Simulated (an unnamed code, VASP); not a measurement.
# AgI2 at 2 levels of theory: results, times and hardware

The system is a crystal of composition AgI2. A relaxation of cell and atoms at the r²SCAN level (3 atoms, 8×8×8 k mesh) finished in 48 min in VASP, with 1 MPI rank on an Intel Xeon.

Starting cell: 3 atoms, space group R-3m, edges of 4.255, 4.255 and 7.140 Å, angles of 107.3°, 107.3° and 60°, 35.04 Å³ per atom. Relaxation of cell and atoms, computed with VASP 6.6.1. Settings: plane waves to 550 eV with PAW (Ag, I); an 8×8×8 k mesh; no spin polarisation. r²SCAN took 48 min with 1 MPI rank on an Intel Xeon. Result: relaxed volume 33.13 Å³/atom, no gap.

The time of r²SCAN includes a first relaxation with PBE, which took 12 min.

Starting cell: 3 atoms, space group R-3m, edges of 6.191 Å, angles of 49.4°, 41.97 Å³ per atom. Relaxation of cell and atoms, computed with the unnamed code. Settings: plane waves to 420 eV with PAW; a 6×6×6 k mesh; no spin polarisation; PBE. Result: relaxed volume 44.02 Å³/atom, no gap.

Each step of the r²SCAN run was launched with `mpirun -np 1 vasp_std > vasp.out`.

Each time is the wall time of a single run on a host shared with other jobs, which makes it rough. The unnamed code was a development build of December 2026. Results belong to these settings; their convergence is not shown here.
